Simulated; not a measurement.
# Mg2Ga3AlO8 at 2 levels of theory: results, times and hardware

The system is a periodic cell of composition Mg2Ga3AlO8. A run at the r²SCAN level (56 atoms, 1×1×1 shifted k mesh) finished in 4.7 s, on one NVIDIA H100 GPU and 4 threads of an AMD EPYC 7R13 (Zen 3). Every run below took under ten seconds.

Cell: 56 atoms, space group Cm, edges of 8.299 Å, angles of 90°, 10.21 Å³ per atom. Single point with forces, populations and analysis of states, run with an electronic-structure code. Settings: plane waves to 500 eV with PAW; a 1×1×1 shifted k mesh; no spin polarisation; symmetry off. r²SCAN took 4.7 s on one NVIDIA H100 GPU and 4 threads of an AMD EPYC 7R13 (Zen 3). Result: gap 5.42 eV, largest force 0.080 eV/Å.

Starting cell: 56 atoms, space group P1, edges of 8.296 Å, angles of 90°, 10.20 Å³ per atom. Relaxation of the atoms and part of the cell, computed with an electronic-structure code. Further output: populations. Settings: plane waves to 420 eV with PAW; a 1×1×1 shifted k mesh; no spin polarisation; symmetry off. PBEsol took 5.6 s on one NVIDIA H100 GPU and 4 threads of an AMD EPYC 7R13 (Zen 3). Result: relaxed volume 10.21 Å³/atom, gap 4.66 eV.

The r²SCAN run was launched with `dft run in.yaml --threads 4 --pin off --max-ram 42750MiB --runs-dir r --events-out ev --progress --plain --backend cuda --devices 0, --max-vram 37GiB`.

Times are wall-clock times, each measured once on a shared host, where other jobs can slow it. Other jobs may have used the GPU too. The times of the program are those of a development build of December 2026. Gaps are read on the k mesh, which can miss the band edges. The 1×1×1 mesh is coarse, and a denser one would cost more. The results hold for the settings shown, and need not be converged.
